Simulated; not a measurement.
# How long does r²SCAN take for C5H7F3S?

C5H7F3S (SMILES CCC(=S)CC(F)(F)F) has 16 atoms, and is taken here as neutral and with spin multiplicity 1. A run at the r²SCAN-D4/def2-SVP level (165 basis functions) took 2.9 s, on 4 threads of an Arm Neoverse V1. Every run below took under ten seconds.

Neighbour distances: C–S 1.62 Å, C–F 1.33 to 1.34 Å, C–C 1.49 to 1.53 Å, C–H 1.09 Å. Single points, computed with an electronic-structure code. Each run used 4 threads of an Arm Neoverse V1.
- r²SCAN-D4 (def2-SVP, 165 functions; no search from other starts): 2.9 s; energy −891.70543 hartree
- HF (STO-3G, 56 functions): 0.32 s; energy −878.37746 hartree

No cost ratio is given, since the runs differ in settings.

The r²SCAN-D4/def2-SVP run was launched with `dft run input.yaml --threads 4 --pin off --max-ram 7830MiB --events-out events.jsonl --progress --plain --runs-dir runs`.

Each time is the wall time of a single run on a host shared with other jobs, which makes it rough. The times of the program are those of a development build of December 2026. Unless noted, its times include a search for a lower state from other starts. The results hold for the settings shown, and need not be converged.
